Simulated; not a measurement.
# How long does r²SCAN take for AlSiH3OClF?

AlSiH3OClF (SMILES F[SiH]=[O+][AlH2-][Cl]) has 8 atoms, and is taken here as neutral and with spin multiplicity 1. A run at the r²SCAN-D4/def2-SVP level (97 basis functions) finished in 6.6 s, on 1 thread of an AMD EPYC (Zen 3). Every run below took under ten seconds.

Neighbour distances include: Al–Cl 2.05 Å, Si–F 1.58 Å, Si–O 1.51 Å, Al–O 1.95 Å. Single points, computed with an electronic-structure code. Each run used 1 thread of an AMD EPYC (Zen 3).

| Method | Basis | Energy (hartree) | HOMO–LUMO gap (eV) | Wall time | Notes |
| --- | --- | --- | --- | --- | --- |
| r²SCAN-D4 | def2-SVP (97 functions) | −1168.51624 | 2.26 | 6.6 s | no search from other starts |
| HF | STO-3G (40 functions) | −1152.90884 | – | 0.76 s |  |

No ratio is drawn from the two times, since the runs differ in settings.

The r²SCAN-D4/def2-SVP run was launched with `dft run input.yaml --threads 1 --pin off --max-ram 2610MiB --events-out events.jsonl --progress --plain --runs-dir runs`.

Times are wall-clock times, each measured once on a shared host, where other jobs can slow it. The times of the program are those of a development build of December 2026. Unless noted, its times include a search for a lower state from other starts. Results belong to these settings; their convergence is not shown here.
